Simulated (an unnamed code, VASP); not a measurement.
# Timings for BN: PBE and more

The system is a crystal of composition BN.

Cell: 4 atoms, space group P6_3/mmc, edges of 2.501, 2.501 and 6.524 Å, angles of 90°, 90° and 120°, 8.83 Å³ per atom. Single points, computed with the unnamed code. Settings: no spin polarisation.

| Method | Basis | k mesh | Gap (eV) | Pressure (GPa) | Correlation energy (eV/atom) | Wall time | Hardware | Notes |
| --- | --- | --- | --- | --- | --- | --- | --- | --- |
| PBE | PAW, 420 eV | 9×9×4 | 4.39 | 4.7 | – | 0.67 s | 4 threads, Arm Neoverse N1 | also forces and stress |
| r²SCAN | PAW, 500 eV | 12×12×4 | 4.81 | 0.6 | – | 2.4 s | 2 threads, Arm Neoverse V1 | also forces, stress and bands on a path |
| HF | PAW, 420 eV | 9×9×4 | 13.43 | −1.0 | – | 63 s | 2 threads, Arm Neoverse V1 | also forces, stress, bands on a path and fields on a grid |
| HSE06 | PAW, 420 eV | 9×9×4 | 5.73 | −0.5 | – | 58 s | 2 threads, Arm Neoverse V1 | also forces, stress, bands on a path and fields on a grid |
| PBE0 | PAW, 420 eV | 9×9×4 | 6.47 | −0.5 | – | 58 s | 2 threads, Arm Neoverse V1 | also forces, stress and bands on a path |
| RPA@PBE | norm-conserving potentials, 1240 eV | 6×6×2 | – | – | −6.803 | 1.8 min | 1 × NVIDIA H100 + 2 threads, AMD EPYC 7R13 (Zen 3) | response to 251 eV, extrapolated; also fields on a grid |
| G₀W₀@HSE06 | PAW, 420 eV | 6×6×2 | 6.41 | – | – | 44 s | 2 threads, Arm Neoverse V2 | 132 empty bands; screening to 140 eV; contour deformation |
| G₀W₀@LDA | PAW, 420 eV | 6×6×2 | 5.73 | – | – | 14 s | 2 threads, Arm Neoverse V2 | 132 empty bands; screening to 140 eV; contour deformation |
| G₀W₀@PBE | PAW, 420 eV | 9×9×4 | 5.78 | – | – | 41 s | 2 threads, Arm Neoverse V2 | 57 empty bands; screening to 80 eV; contour deformation |

At the same numerical settings on the same kind of machine, HSE06 took about as long as HF. No ratio to HF is drawn for the other higher levels, since the runs differ in hardware or settings. From PBE to HSE06 the gap goes from 4.39 to 5.73 eV. The 6.41 eV of G₀W₀@HSE06 is a quasiparticle gap; its starting point has 5.58 eV.

Another cell: 4 atoms, space group P6_3/mmc, edges of 2.498, 2.498 and 6.636 Å, angles of 90°, 90° and 120°, 8.97 Å³ per atom. Single points, computed with VASP 6.6.1. Settings: no spin polarisation.

| Method | Basis | k mesh | Gap (eV) | Lowest direct exciton (eV) | Pressure (GPa) | Hardware | Notes |
| --- | --- | --- | --- | --- | --- | --- | --- |
| PBE | PAW (B, N), 520 eV | 5×5×2 | 4.68 | – | 5.2 | 1 MPI rank, AMD EPYC 7R13 (Zen 3) | also forces and stress |
| r²SCAN | PAW (B, N), 520 eV | 12×12×4 | 4.89 | – | 1.5 | 1 MPI rank, AMD EPYC 7R13 (Zen 3) | also forces and stress |
| HF | PAW (B, N), 520 eV | 6×6×2 | 13.27 | – | −0.6 | 1 MPI rank, Intel Xeon 6975P-C (Granite Rapids) | also forces and stress |
| HSE06 | PAW (B, N), 520 eV | 5×5×2 | 6.08 | – | 0.3 | 1 MPI rank, AMD EPYC 7R13 (Zen 3) | also forces and stress |
| G₀W₀@PBE | PAW (B_GW, N_GW), 500 eV | 3×3×1 | 6.62 | – | – | 4 MPI ranks, Intel Xeon Platinum 8259CL (Cascade Lake) | 852 bands; screening to 300 eV |
| QSGW₀@PBE | PAW (B_GW, N_GW), 500 eV | 3×3×1 | 6.81 | – | – | 4 MPI ranks, Intel Xeon Platinum 8488C (Sapphire Rapids) | 176 bands; screening to 160 eV; 4 iterations; PRECFOCK = Fast |
| evGW₀@PBE | PAW (B_GW, N_GW), 500 eV | 3×3×1 | 6.65 | – | – | 4 MPI ranks, Intel Xeon Platinum 8488C (Sapphire Rapids) | 176 bands; screening to 160 eV; 4 iterations; low-scaling algorithm; PRECFOCK = Fast |
| G₀W₀+BSE@PBE | PAW (B_GW, N_GW), 420 eV | 8×8×3 | 5.83 | 5.37 | – | 4 MPI ranks, Intel Xeon 6975P-C (Granite Rapids) | 208 bands; screening to 160 eV; BSE over 6 filled and 16 empty bands; PRECFOCK = Fast in GW |

From PBE to HSE06 the gap goes from 4.68 to 6.08 eV. The 6.62 eV of G₀W₀@PBE is a quasiparticle gap; its starting point has 4.92 eV. The exciton of G₀W₀+BSE@PBE is to be compared with that run's direct quasiparticle gap of 6.33 eV.

The starting cell is the same as just above. Relaxations of cell and atoms, computed with the unnamed code. Settings: no spin polarisation.

| Method | Basis | k mesh | Relaxed volume (Å³/atom) | Gap (eV) | Wall time | Hardware | Notes |
| --- | --- | --- | --- | --- | --- | --- | --- |
| PBE | PAW, 420 eV | 12×12×4 | 11.44 | 4.39 | 53 s | 2 threads, Intel Xeon at 2.5 GHz (Skylake/Cascade Lake) |  |
| r²SCAN | PAW, 500 eV | 12×12×4 | 9.32 | 4.89 | 26 s | 1 thread, Intel Xeon at 2.7 GHz |  |
| HSE06 | PAW, 420 eV | 6×6×2 | 10.69 | 5.59 | 2.0 min | 2 threads, Arm Neoverse V2 | also fields on a grid |

No ratio to PBE is drawn for r²SCAN or HSE06, since the runs differ in hardware and settings.

The cell is the same as at the start just above. Single points, run with the unnamed code. Settings: no spin polarisation.

| Method | Basis | k mesh | Gap (eV) | Pressure (GPa) | Wall time | Hardware | Notes |
| --- | --- | --- | --- | --- | --- | --- | --- |
| PBEsol | PAW (an earlier set), 420 eV | 7×7×3 | 4.40 | 2.0 | 1.7 s | 2 threads, Intel Xeon at 2.3 GHz | also forces, stress, populations and field gradients |
| G₀W₀@PBE | PAW, 420 eV | 9×9×2 | 6.09 | – | 29 s | 1 × NVIDIA H100 + 2 threads, AMD EPYC 7R13 (Zen 3) | 265 empty bands; screening to 220 eV; contour deformation |

No cost ratio is given, since the runs differ in hardware and settings. The 6.09 eV of G₀W₀@PBE is a quasiparticle gap; its starting point has 4.41 eV.

Each step of the G₀W₀+BSE@PBE run was launched with `mpirun -np 4 vasp_std > vasp.out`.

Each time is the wall time of a single run on a shared host, where other jobs can slow it. Other jobs may have used the GPU too. The times of the unnamed code are those of a development build of December 2026. Gaps are read on the k mesh, which can miss the band edges. The 3×3×1 mesh is coarse, and a denser one would cost more. Results belong to these settings; their convergence is not shown here.
